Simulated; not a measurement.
# Timings for CaAl35N36: PBE, HSE06 and more

The system is a supercell of composition CaAl35N36 with a charge of −1 per cell. A run at the HSE06 level (72 atoms, 1×1×1 shifted k mesh) needed 42 s, on 8 threads of an Intel Xeon 6975P-C (Granite Rapids), building on an earlier run.

Cell: 72 atoms, edges of 9.389, 9.389 and 10.035 Å, angles of 90°, 90° and 120°, 10.64 Å³ per atom. Single points with forces, computed with an electronic-structure code. Settings: a 1×1×1 shifted k mesh; no spin polarisation. Hardware for each run: 8 threads of an Intel Xeon 6975P-C (Granite Rapids).

| Method | Basis | Gap (eV) | Largest force (eV/Å) | Wall time | Notes |
| --- | --- | --- | --- | --- | --- |
| PBE | PAW (an earlier set), 420 eV | 4.61 | 0.026 | 3.3 s | started from an earlier run |
| r²SCAN | PAW (an earlier set), 500 eV | 5.20 | 0.128 | 7.1 s |  |
| HSE06 | PAW (an earlier set), 420 eV | 5.99 | 0.095 | 42 s | started from an earlier run; also populations and analysis of states |

No ratio to PBE is drawn for r²SCAN or HSE06, since the runs differ in settings. From PBE to HSE06 the gap goes from 4.61 to 5.99 eV.

The HSE06 run was launched with `dft run input.yaml --threads 8 --pin off --max-ram 19783MiB --backend cpu --events-out ev --progress --plain --runs-dir out`.

Each time is the wall time of a single run on a host shared with other jobs, which makes it rough. The times of the program are those of a development build of December 2026. Gaps lie between the cell's highest filled and lowest empty level on the k mesh. The 1×1×1 mesh is coarse, and a denser one would cost more. Results belong to these settings; their convergence is not shown here.
